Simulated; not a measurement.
# C5H5FOS at 3 levels of theory: results, times and hardware

C5H5FOS (SMILES Fc1ccc(CS)o1) has 13 atoms, and is taken here as neutral and with spin multiplicity 1. A run at the CCSD(T)/def2-SVP level (141 basis functions) finished in 31 s, on 4 threads of an Arm Neoverse V1. Every run below took under a minute.

Neighbour distances include: C–S 1.85 Å, C–F 1.31 Å, C–O 1.34 to 1.38 Å, C–C 1.36 to 1.48 Å. Single points, run with an electronic-structure code. Hardware for each run: 4 threads of an Arm Neoverse V1.

| Method | Basis | Energy (hartree) | Correlation energy (hartree) | Wall time | Notes |
| --- | --- | --- | --- | --- | --- |
| MP2 | def2-TZVPP (329 functions) | −765.64796 | −1.44850 | 9.6 s | 12 frozen orbitals |
| CCSD(T) | def2-SVP (141 functions) | −764.87457 | −1.24157 | 31 s | 12 frozen orbitals |

No ratio is drawn from the two times, since the runs differ in settings.

Another geometry was used too. Neighbour distances include: C–S 1.85 Å, C–F 1.33 Å, C–O 1.34 to 1.36 Å, C–C 1.36 to 1.48 Å. Single point, computed with an electronic-structure code. Settings: def2-SVP (141 functions); no search from other starts. r²SCAN-D4 took 2.1 s on 4 threads of an Arm Neoverse V1. Result: energy −766.14868 hartree.

The CCSD(T)/def2-SVP run was launched with `dft run input.yaml --threads 4 --pin off --max-ram 7830MiB --events-out events.jsonl --progress --plain --runs-dir runs`.

Times are wall-clock times, each measured once on a host shared with other jobs, which makes it rough. The program was a development build of December 2026, and later builds may differ in speed. Unless noted, its times include a search for a lower state from other starts. Results belong to these settings; their convergence is not shown here.
